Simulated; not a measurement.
What PBE and CCSD(T) cost for CH4Mg2

CH4Mg2 has 7 atoms, and is taken here as neutral and with spin multiplicity 1. A run at the CCSD(T)/def2-TZVPP level (151 basis functions) needed 47 s, on 2 threads of an Arm Neoverse V1. Every run below took under a minute.

Neighbour distances: Mg–Mg 2.77 Å, Mg–C 2.10 Å, Mg–H 1.70 to 1.88 Å, C–H 1.10 Å. Single points, run with an electronic-structure code. Settings: def2-TZVPP (151 functions). Each one ran with 2 threads of an Arm Neoverse V1.

Method     Energy (hartree)  Correlation energy (hartree)  HOMO–LUMO gap (eV)  Wall time  Notes
PBE-D4     −440.16753        –                             –                   2.6 s
r²SCAN-D4  −440.39816        –                             –                   4.1 s
B3LYP-D4   −440.54614        –                             –                   2.6 s
PBE0-D4    −440.21457        –                             2.41                2.3 s
ωB97M-V    −440.43130        –                             –                   19 s
CCSD(T)    −439.88046        −0.62529                      –                   47 s       3 frozen orbitals

At the same numerical settings on the same kind of machine, r²SCAN-D4 took about 1.6 times as long as PBE-D4, ωB97M-V about 7.1 times and CCSD(T) about 18 times.

The CCSD(T) run was launched with:
    dft run in.yaml --threads 2 --pin off --events-out ev --progress --plain --max-ram 4352MiB

Times are wall-clock times, each measured once on a shared host, where other jobs can slow it. The program was a development build of December 2026, and later builds may differ in speed. Unless noted, its times include a search for a lower state from other starts. The results hold for the settings shown, and need not be converged.
